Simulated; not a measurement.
# The cost of calculations on WH2SO3

WH2SO3 has 7 atoms, and is taken here as neutral and with spin multiplicity 1. A run at the CCSD(T)/def2-SVP level (102 basis functions) took 28 s, on 2 threads of an Intel Xeon at 2.5 GHz (Skylake/Cascade Lake). Every run below took under a minute.

Neighbour distances: W–S 2.35 Å, W–O 1.70 to 1.88 Å, S–H 1.35 Å, O–H 0.96 Å. Single points, computed with an electronic-structure code. Settings: core potential. Each run used 2 threads of an Intel Xeon at 2.5 GHz (Skylake/Cascade Lake).

| Method | Basis | Energy (hartree) | Correlation energy (hartree) | HOMO–LUMO gap (eV) | Dipole (D) | Wall time | Notes |
| --- | --- | --- | --- | --- | --- | --- | --- |
| PBE0 | def2-TZVPD (227 functions) | −692.08647 | – | 6.22 | 3.17 | 19 s | also forces |
| MP2 | def2-TZVPP (219 functions) | −691.35891 | −1.41830 | – | – | 9.9 s | 8 frozen orbitals |
| CCSD(T) | def2-SVP (102 functions) | −690.57163 | −1.10012 | – | – | 28 s | 8 frozen orbitals |

No ratio to PBE0/def2-TZVPD is drawn for MP2/def2-TZVPP or CCSD(T)/def2-SVP, since the runs differ in settings.

The CCSD(T)/def2-SVP run was launched with `dft run input.yaml --threads 2 --pin off --max-ram 4350MiB --events-out events.jsonl --progress --plain --runs-dir runs`.

Times are wall-clock times, each measured once on a host shared with other jobs, which makes it rough. The times of the program are those of a development build of December 2026. Unless noted, its times include a search for a lower state from other starts. Results belong to these settings; their convergence is not shown here.
